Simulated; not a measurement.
# Timings for BPH5OF: r²SCAN and PBE0

BPH5OF has 9 atoms, and is taken here as neutral and with spin multiplicity 1. A geometry optimisation at the PBE0/6-31G* level (74 basis functions) needed 78 s, on 1 thread of an Intel Xeon 6975P-C (Granite Rapids). Every run below took under five minutes.

Neighbour distances at the start include: B–F 1.32 Å, B–O 1.38 Å, P–H 1.42 Å, O–H 0.97 Å. No bond of normal length joins BH2OF and PH3, which come within 2.22 Å. Geometry optimisation, computed with an electronic-structure code. Settings: 6-31G* (74 functions). PBE0 took 78 s on 1 thread of an Intel Xeon 6975P-C (Granite Rapids). Result: energy −543.99194 hartree, dipole 4.24 D.

Neighbour distances at the start include: B–F 1.33 Å, B–O 1.38 Å, P–H 1.42 Å, O–H 0.97 Å. No bond of normal length joins BH2OF and PH3, which come within 2.22 Å. Geometry optimisation, computed with an electronic-structure code. Settings: 6-31G* (74 functions). r²SCAN-D4 took 27 s on 2 threads of an Arm Neoverse V2. Result: energy −544.20441 hartree, dipole 1.79 D.

The PBE0 run was launched with `dft run input.yaml --threads 1 --pin off --max-ram 2048MiB --backend cpu --events-out ev --progress --plain --runs-dir out`.

Each time is the wall time of a single run on a host shared with other jobs, which makes it rough. The times of the program are those of a development build of December 2026. Unless noted, its times include a search for a lower state from other starts. The results hold for the settings shown, and need not be converged.
